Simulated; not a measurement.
The cost of calculations on Ni2O

Ni2O has 3 atoms, and is taken here as neutral and with spin multiplicity 3, which need not be its ground state. A run at the RPA@PBE/def2-TZVP level (121 basis functions) finished in 2.8 s, on 4 threads of an Arm Neoverse V2, building on an earlier run. Every run below took under five minutes.

Neighbour distances: Ni–Ni 2.44 Å, Ni–O 1.72 to 1.79 Å. Single points, computed with an electronic-structure code. Settings: unrestricted; no search from other starts. Each one ran with 4 threads of an Arm Neoverse V2.

Method      Basis                      Energy (hartree)  Correlation energy (hartree)  Wall time  Notes
PBE-D4      def2-TZVP (121 functions)  −3091.38565       –                             2.1 s      started from an earlier run
r²SCAN-D4   def2-TZVP (121 functions)  −3091.83532       –                             12 s       started from an earlier run
HF          STO-3G (41 functions)      −3054.29436       –                             1.1 s
BHLYP-D4    def2-TZVP (121 functions)  −3091.70197       –                             15 s       started from an earlier run
r²SCAN0-D4  def2-TZVP (121 functions)  −3091.68378       –                             16 s       started from an earlier run
ωB97X-V     def2-TZVP (121 functions)  −3091.52431       –                             65 s       started from an earlier run
B2PLYP      def2-TZVP (121 functions)  −3091.38065       –                             47 s       11 frozen orbitals; started from an earlier run
RPA@PBE     def2-TZVP (121 functions)  −3090.33872       −2.24251                      2.8 s      11 frozen orbitals; started from an earlier run

No ratio to PBE-D4/def2-TZVP is drawn for the higher levels, because of a start from an earlier run. ⟨S²⟩ of the unrestricted determinant reaches 4.23, against 2.00 for a pure spin state.

The RPA@PBE/def2-TZVP run was launched with:
    dft run in.yaml --threads 4 --pin off --events-out ev --progress --plain --max-ram 3916MiB

Each time is the wall time of a single run on a host shared with other jobs, which makes it rough. The program was a development build of December 2026, and later builds may differ in speed. Results belong to these settings; their convergence is not shown here.
